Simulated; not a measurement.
What PBE and RPA@PBE cost for MoCu4

MoCu4 has 5 atoms, and is taken here with a charge of −1 and with spin multiplicity 2. A run at the RPA@PBE/def2-TZVPD level (232 basis functions) finished in 23 s, on 4 threads of an Arm Neoverse V2, building on an earlier run. Every run below took under five minutes.

Neighbour distances: Mo–Cu 2.50 to 2.61 Å, Cu–Cu 2.43 to 2.45 Å. Single points, computed with an electronic-structure code. Settings: unrestricted; no search from other starts. Hardware for each run: 4 threads of an Arm Neoverse V2.

Method      Basis                       Energy (hartree)  Correlation energy (hartree)  Wall time  Notes
PBE-D4      def2-TZVPD (232 functions)  −6629.45576       –                             18 s       core potential; started from an earlier run
r²SCAN-D4   def2-TZVPD (232 functions)  −6630.35350       –                             75 s       core potential; started from an earlier run
HF          STO-3G (99 functions)       −10417.93457      –                             33 s
B3LYP-D4    def2-TZVPD (232 functions)  −6630.57259       –                             43 s       core potential; started from an earlier run
PBE0-D4     def2-TZVPD (232 functions)  −6629.35029       –                             36 s       core potential; started from an earlier run
r²SCAN0-D4  def2-TZVPD (232 functions)  −6630.05374       –                             51 s       core potential; started from an earlier run
MP2         def2-TZVPD (232 functions)  −6625.36550       −2.14567                      41 s       36 frozen orbitals; core potential; started from an earlier run
RPA@PBE     def2-TZVPD (232 functions)  −6625.75108       −2.85700                      23 s       36 frozen orbitals; core potential; started from an earlier run

No ratio to PBE-D4/def2-TZVPD is drawn for the higher levels, because of a start from an earlier run. The highest filled level lies above zero in at least one run, where the extra charge is then held only by the finite basis. ⟨S²⟩ of the unrestricted determinant reaches 7.11, against 0.75 for a pure spin state.

The RPA@PBE/def2-TZVPD run was launched with:
    dft run in.yaml --threads 4 --pin off --events-out ev --progress --plain --max-ram 4787MiB

Times are wall-clock times, each measured once on a shared host, where other jobs can slow it. The times of the program are those of a development build of December 2026. Results belong to these settings; their convergence is not shown here.
